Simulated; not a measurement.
# How long does HSE06 take for GaBO3?

The system is a crystal of composition GaBO3. A run at the HSE06 level (10 atoms, 6×6×4 k mesh) needed 2.4 min, on one NVIDIA H100 GPU and 2 threads of an AMD EPYC 7R13 (Zen 3).

Cell: 10 atoms, space group Cm, edges of 5.507, 5.507 and 6.847 Å, angles of 118.1°, 118.1° and 29.9°, 9.04 Å³ per atom. Single points with forces, stress and bands on a path, run with an electronic-structure code. Settings: no spin polarisation.

| Method | Basis | k mesh | Gap (eV) | Pressure (GPa) | Largest force (eV/Å) | Wall time | Hardware |
| --- | --- | --- | --- | --- | --- | --- | --- |
| PBE | PAW, 420 eV | 10×10×4 | 2.81 | 7.3 | 0.318 | 23 s | 2 threads, AMD EPYC 7R13 (Zen 3) |
| r²SCAN | PAW, 500 eV | 10×10×4 | 3.33 | 0.0 | 0.004 | 35 s | 2 threads, AMD EPYC 7R13 (Zen 3) |
| HSE06 | PAW, 420 eV | 6×6×4 | 4.54 | −0.6 | 0.166 | 2.4 min | 1 × NVIDIA H100 + 2 threads, AMD EPYC 7R13 (Zen 3) |
| PBE0 | PAW, 420 eV | 6×6×4 | 5.28 | −0.7 | 0.158 | 2.3 min | 1 × NVIDIA H100 + 2 threads, AMD EPYC 7R13 (Zen 3) |

No ratio to PBE is drawn for r²SCAN, HSE06 or PBE0, since the runs differ in hardware or settings.

Starting cell: 10 atoms, space group Cm, edges of 5.558, 5.558 and 6.934 Å, angles of 118°, 118° and 30°, 9.38 Å³ per atom. Relaxation of cell and atoms, run with an electronic-structure code. Settings: plane waves to 500 eV with PAW; an 8×8×4 k mesh; no spin polarisation. r²SCAN took 2.5 min on 2 threads of an AMD EPYC 7R13 (Zen 3). Result: relaxed volume 9.04 Å³/atom, gap 3.33 eV.

The r²SCAN (relaxation) run was launched with `dft run input.yaml --threads 2 --pin off --max-ram 29491MiB --backend cpu --events-out ev --progress --plain --runs-dir out`.

Each time is the wall time of a single run on a shared host, where other jobs can slow it. Other jobs may have used the GPU too. The times of the program are those of a development build of December 2026. Gaps are read on the k mesh, which can miss the band edges. Results belong to these settings; their convergence is not shown here.
